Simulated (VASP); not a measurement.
# CeS at 2 levels of theory: results, times and hardware

The system is a crystal of composition CeS. A run at the r²SCAN level (2 atoms, 10×10×10 k mesh) finished in 2.3 min in VASP, with 1 MPI rank on an Intel Xeon Platinum 8375C (Ice Lake). Every run below took under five minutes.

Cell: 2 atoms, space group Fm-3m, edges of 4.019 Å, angles of 60°, 22.95 Å³ per atom. Single points, run with VASP 6.6.1. Settings: plane waves to 520 eV with PAW (Ce, S); a 10×10×10 k mesh; no spin polarisation. Each one ran with 1 MPI rank on an Intel Xeon Platinum 8375C (Ice Lake).

| Method | Gap (eV) | Pressure (GPa) | Wall time | Notes |
| --- | --- | --- | --- | --- |
| PBE | none | −0.1 | 34 s |  |
| r²SCAN | none | −0.2 | 2.3 min | also fields on a grid |

No cost ratio is given, since the runs differ in settings. The time of r²SCAN includes a first step with PBE, which took 30 s.

Each step of the r²SCAN run was launched with `mpirun -np 1 vasp_std > vasp.out`.

Times are wall-clock times, each measured once on a shared host, where other jobs can slow it. Results belong to these settings; their convergence is not shown here.
